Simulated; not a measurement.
# CH7BSi2: results and run times by method

CH7BSi2 has 11 atoms, and is taken here as neutral and with spin multiplicity 3, which need not be its ground state. A run at the r²SCAN/x2c-TZVPPall level (244 basis functions) needed 39 s, on 2 threads of an Arm Neoverse V1. Every run below took under a minute.

Neighbour distances include: Si–Si 2.41 Å, Si–C 1.94 Å, B–Si 1.95 to 2.22 Å, B–C 1.54 Å. Single points, run with an electronic-structure code. Each one ran with 2 threads of an Arm Neoverse V1.
- RPBE (6-31++G**, 122 functions; unrestricted; density fitting): 7.0 s; energy −645.91246 hartree
- r²SCAN (x2c-TZVPPall, 244 functions; restricted open-shell; also forces): 39 s; energy −647.16262 hartree, dipole 1.51 D

No ratio is drawn from the two times, since the runs differ in settings.

The r²SCAN/x2c-TZVPPall run was launched with `dft run in.yaml --threads 2 --pin off --events-out ev --progress --plain --max-ram 4352MiB`.

Times are wall-clock times, each measured once on a host shared with other jobs, which makes it rough. The program was a development build of December 2026, and later builds may differ in speed. Unless noted, its times include a search for a lower state from other starts. The results hold for the settings shown, and need not be converged.
